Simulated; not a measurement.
# Timings for Si23SbHO48: PBEsol and HSE06

The system is a supercell of composition Si23SbHO48 with a charge of +1 per cell. A run at the HSE06 level (73 atoms, 1×1×1 shifted k mesh) needed 23 s, on one NVIDIA GB200 GPU and 8 threads of an Arm Neoverse V2. Every run below took under a minute.

Cell: 73 atoms, edges of 9.902, 9.902 and 10.886 Å, angles of 90°, 90° and 120°, 12.66 Å³ per atom. Single point with forces, populations and analysis of states, computed with an electronic-structure code. Settings: plane waves to 420 eV with PAW; a 1×1×1 shifted k mesh; spin-polarised; symmetry off. HSE06 took 23 s on one NVIDIA GB200 GPU and 8 threads of an Arm Neoverse V2. Result: gap 2.22 eV, largest force 0.766 eV/Å, net moment 1.00 μB.

The forces show that the atoms are well away from equilibrium.

Starting cell: 73 atoms, edges of 9.902, 9.902 and 10.886 Å, angles of 90°, 90° and 120°, 12.66 Å³ per atom. Its atoms' positions may differ from those above. Relaxation of the atoms, run with an electronic-structure code. Further output: populations. Settings: plane waves to 420 eV with PAW; a 1×1×1 shifted k mesh; spin-polarised; symmetry off. PBEsol took 42 s on one NVIDIA GB200 GPU and 8 threads of an Arm Neoverse V2. Result: gap 0.76 eV, net moment 1.00 μB.

The HSE06 run was launched with `dft run in.yaml --threads 8 --pin off --max-ram 118750MiB --runs-dir r --events-out ev --progress --plain --backend cuda --devices 0, --max-vram 170GiB`.

Each time is the wall time of a single run on a shared host, where other jobs can slow it. Other jobs may have used the GPU too. The program was a development build of December 2026, and later builds may differ in speed. With spin, its times can include a search for a lower state. Gaps lie between the cell's highest filled and lowest empty level on the k mesh. The 1×1×1 mesh is coarse, and a denser one would cost more. The results hold for the settings shown, and need not be converged.
